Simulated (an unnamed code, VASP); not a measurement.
LiSr2OsO6 at 3 levels of theory: results, times and hardware

The system is a crystal of composition LiSr2OsO6. A run at the r²SCAN level (10 atoms, 4×4×4 k mesh) needed 59 s in the unnamed code, on 1 thread of an Intel Xeon at 2.5 GHz (Skylake/Cascade Lake).

Cell: 10 atoms, space group Fm-3m, edges of 5.608 Å, angles of 60°, 12.47 Å³ per atom. Single points with forces, stress and populations, run with the unnamed code. Settings: spin-polarised.

Method  Basis        k mesh  Gap (eV)  Pressure (GPa)  Largest force (eV/Å)  Net moment (μB)  Wall time  Hardware                                                Notes
LDA     PAW, 420 eV  6×6×6   none      −12.2           0.804                 0.00             82 s       2 threads, Arm Neoverse N1                              also Bader charges and fields on a grid
PBE     PAW, 420 eV  6×6×6   none      −2.1            0.323                 0.66             66 s       2 threads, Arm Neoverse N1                              also Bader charges and fields on a grid
r²SCAN  PAW, 500 eV  4×4×4   none      −6.4            0.709                 0.98             59 s       1 thread, Intel Xeon at 2.5 GHz (Skylake/Cascade Lake)

No ratio to PBE is drawn for r²SCAN, since the runs differ in hardware and settings.

The starting cell is the same as above. Relaxation of cell and atoms, run with VASP 6.6.1. Further output: populations. Settings: plane waves to 830 eV with PAW (Li_sv, O, Os, Sr_sv); a 4×4×4 k mesh; spin-polarised. r²SCAN result: relaxed volume 12.06 Å³/atom, no gap, net moment 0.96 μB.

r²SCAN includes a first relaxation with PBE.

The r²SCAN (unnamed code) run was launched with:
    dft run input.yaml --threads 1 --pin off --max-ram 2560MiB --backend cpu --events-out ev --progress --plain --runs-dir out

Each time is the wall time of a single run on a shared host, where other jobs can slow it. The times of the unnamed code are those of a development build of December 2026. With spin, its times can include a search for a lower state. Some runs may not have reached the lowest state. Results belong to these settings; their convergence is not shown here.
